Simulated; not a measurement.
# How long does CCSD(T) take for C6H14MgO2?

C6H14MgO2 (SMILES CC(C)[O][Mg][O]C(C)C) has 23 atoms, and is taken here as neutral and with spin multiplicity 1. A run at the CCSD(T)/def2-TZVPP level (476 basis functions) finished in 2.8 min, on one NVIDIA H100 GPU and 4 threads of an AMD EPYC 7R13 (Zen 3).

Neighbour distances: Mg–O 1.76 Å, C–O 1.38 Å, C–C 1.52 Å, C–H 1.09 to 1.10 Å. Single points, computed with an electronic-structure code. Hardware for each run: one NVIDIA H100 GPU and 4 threads of an AMD EPYC 7R13 (Zen 3).

| Method | Basis | Energy (hartree) | Correlation energy (hartree) | HOMO–LUMO gap (eV) | Dipole (D) | Wall time | Notes |
| --- | --- | --- | --- | --- | --- | --- | --- |
| LDA | def2-TZVPP (476 functions) | −583.56085 | – | 3.83 | – | 7.0 s |  |
| BLYP-D4 | def2-TZVPP (476 functions) | −587.70578 | – | 3.82 | – | 8.0 s |  |
| B97M-V | def2-TZVPP (476 functions) | −587.74813 | – | 4.24 | – | 8.0 s |  |
| r²SCAN-D4 | def2-TZVPP (476 functions) | −587.58767 | – | 4.61 | 0.01 | 10 s | also forces |
| HSE06-D4 | def2-TZVPP (476 functions) | −587.25330 | – | 5.31 | – | 7.5 s |  |
| PBE0-D4 | def2-TZVPP (476 functions) | −587.28191 | – | 6.07 | – | 4.4 s |  |
| r²SCANh-D4 | def2-TZVPP (476 functions) | −587.56845 | – | 5.39 | – | 9.0 s |  |
| B2PLYP | def2-TZVPP (476 functions) | −587.44335 | – | – | – | 9.0 s | 9 frozen orbitals |
| MP2 | def2-QZVPP (939 functions) | −586.83467 | −1.87421 | – | – | 26 s | 9 frozen orbitals |
| RPA@PBE | def2-TZVPP (476 functions) | −587.63032 | −2.78843 | – | – | 25 s | 9 frozen orbitals |
| CCSD(T) | def2-TZVPP (476 functions) | −586.79455 | −1.86296 | – | – | 2.8 min | 9 frozen orbitals |

No ratio to LDA/def2-TZVPP is drawn for the higher levels, because of different settings or a GPU on a shared host.

The CCSD(T)/def2-TZVPP run was launched with `dft run in.yaml --threads 4 --pin off --events-out ev --progress --plain --max-ram 66560MiB --backend cuda --devices 0, --max-vram 37GiB`.

Times are wall-clock times, each measured once on a shared host, where other jobs can slow it. Other jobs may have used the GPU too. The program was a development build of December 2026, and later builds may differ in speed. Unless noted, its times include a search for a lower state from other starts. Results belong to these settings; their convergence is not shown here.
